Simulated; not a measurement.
KInBr3: results and run times by method

The system is a crystal of composition KInBr3. A run at the r²SCAN level (10 atoms, 4×4×4 k mesh) needed 65 s, on 2 threads of an Arm Neoverse N1. Every run below took under five minutes.

Cell: 10 atoms, space group Fm-3m, edges of 8.070 Å, angles of 60°, 37.16 Å³ per atom. Single points with forces and stress, computed with an electronic-structure code. Settings: a 4×4×4 k mesh; no spin polarisation.

Method  Basis        Gap (eV)  Pressure (GPa)  Largest force (eV/Å)  Wall time  Hardware                    Notes
PBE     PAW, 420 eV  0.57      0.8             0.119                 20 s       1 thread, Arm Neoverse N1
r²SCAN  PAW, 500 eV  0.78      0.0             0.006                 65 s       2 threads, Arm Neoverse N1  also Bader charges and fields on a grid

No cost ratio is given, since the runs differ in hardware and settings.

The r²SCAN run was launched with:
    dft run input.yaml --threads 2 --pin off --max-ram 4096MiB --backend cpu --events-out ev --progress --plain --runs-dir out

Times are wall-clock times, each measured once on a shared host, where other jobs can slow it. The program was a development build of December 2026, and later builds may differ in speed. Gaps are read on the k mesh, which can miss the band edges. Results belong to these settings; their convergence is not shown here.
